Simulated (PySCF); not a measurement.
# What TPSS and M06-L cost for PrSF

PrSF has 3 atoms, and is taken here with a charge of +1 and with spin multiplicity 1. A run at the M06-L level (62 basis functions) needed 2.7 s in PySCF, on 2 threads of an Arm Neoverse V1, building on an earlier run.

Neighbour distances: Pr–S 2.26 Å, Pr–F 1.97 Å. Single points with forces, computed with PySCF 2.14.0. Settings: Pr lcecp-2-SVP with ECP47, S def2-SVP, F def2-SVP (62 functions); density fitting; one f electron in the core, outside the multiplicity; started from an earlier run. Hardware for each run: 2 threads of an Arm Neoverse V1.

| Method | Energy (hartree) | HOMO–LUMO gap (eV) | Wall time |
| --- | --- | --- | --- |
| M06-L | −536.93219 | 3.32 | 2.7 s |
| TPSS | −536.97973 | 2.79 | 2.9 s |

No cost ratio is given, because of a start from an earlier run.

The M06-L run was launched with `OMP_NUM_THREADS=2 python run.py`.

Times are wall-clock times, each measured once on a shared host, where other jobs can slow it. The results hold for the settings shown, and need not be converged.
